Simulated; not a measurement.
# Ca31Se32: results and run times by method

The system is a supercell of composition Ca31Se32 with a charge of −1 per cell. A run at the HSE06 level (63 atoms, 1×1×1 shifted k mesh) needed 2.5 min, on one NVIDIA H100 GPU and 11 threads of an AMD EPYC 7R13 (Zen 3). Every run below took under five minutes.

Cell: 63 atoms, edges of 11.737 Å, angles of 90°, 25.66 Å³ per atom. Single point with forces, populations and analysis of states, run with an electronic-structure code. Settings: plane waves to 420 eV with PAW; a 1×1×1 shifted k mesh; spin-polarised; symmetry off. HSE06 took 2.5 min on one NVIDIA H100 GPU and 11 threads of an AMD EPYC 7R13 (Zen 3). Result: largest force 0.073 eV/Å.

At one k point in this cell, the results of HSE06 may be off.

Starting cell: 63 atoms, edges of 11.737 Å, angles of 90°, 25.66 Å³ per atom. Its atoms' positions may differ from those above. Relaxation of the atoms, run with an electronic-structure code. Further output: populations. Settings: plane waves to 420 eV with PAW; a 1×1×1 shifted k mesh; spin-polarised; symmetry off. PBEsol took 36 s on one NVIDIA H100 GPU and 11 threads of an AMD EPYC 7R13 (Zen 3). Result: no gap, net moment 1.00 μB.

A busy host probably lengthened the run of PBEsol.

The HSE06 run was launched with `dft run in.yaml --threads 11 --pin off --max-ram 161500MiB --runs-dir r --events-out ev --progress --plain --backend cuda --devices 0, --max-vram 75GiB`.

Times are wall-clock times, each measured once on a shared host, where other jobs can slow it. Other jobs may have used the GPU too. The times of the program are those of a development build of December 2026. With spin, its times can include a search for a lower state. The 1×1×1 mesh is coarse, and a denser one would cost more. The results hold for the settings shown, and need not be converged.
